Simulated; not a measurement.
# How long does CCSD(T) take for Hg2F4?

Hg2F4 has 6 atoms, and is taken here with a charge of +1 and with spin multiplicity 2. A run at the CCSD(T)/def2-SVP level (120 basis functions) finished in 4.7 min, on 4 threads of an Arm Neoverse V1, building on an earlier run. Every run below took under five minutes.

Neighbour distances: Hg–F 1.92 to 2.34 Å. Single points, computed with an electronic-structure code. Settings: unrestricted; no search from other starts; core potential; started from an earlier run. Hardware for each run: 4 threads of an Arm Neoverse V1.

| Method | Basis | Energy (hartree) | Correlation energy (hartree) | Wall time | Notes |
| --- | --- | --- | --- | --- | --- |
| PBE-D4 | def2-TZVP (210 functions) | −705.77761 | – | 5.5 s | also forces |
| r²SCAN-D4 | def2-TZVP (210 functions) | −706.04247 | – | 11 s |  |
| PBE0-D4 | def2-TZVP (210 functions) | −705.66270 | – | 9.0 s |  |
| ωB97M-V | def2-TZVP (210 functions) | −705.78834 | – | 59 s |  |
| ωB97X-V | def2-TZVP (210 functions) | −705.84339 | – | 25 s |  |
| PBE-QIDH | def2-TZVP (210 functions) | −705.21884 | – | 17 s | 4 frozen orbitals |
| MP2 | def2-TZVP (210 functions) | −704.33389 | −1.82122 | 9.5 s | 4 frozen orbitals |
| CCSD(T) | def2-SVP (120 functions) | −703.42226 | −1.42861 | 4.7 min | 4 frozen orbitals |

No ratio to PBE-D4/def2-TZVP is drawn for the higher levels, since the runs differ in settings.

The CCSD(T)/def2-SVP run was launched with `dft run in.yaml --threads 4 --pin off --events-out ev --progress --plain --max-ram 4787MiB`.

Each time is the wall time of a single run on a host shared with other jobs, which makes it rough. The program was a development build of December 2026, and later builds may differ in speed. The results hold for the settings shown, and need not be converged.
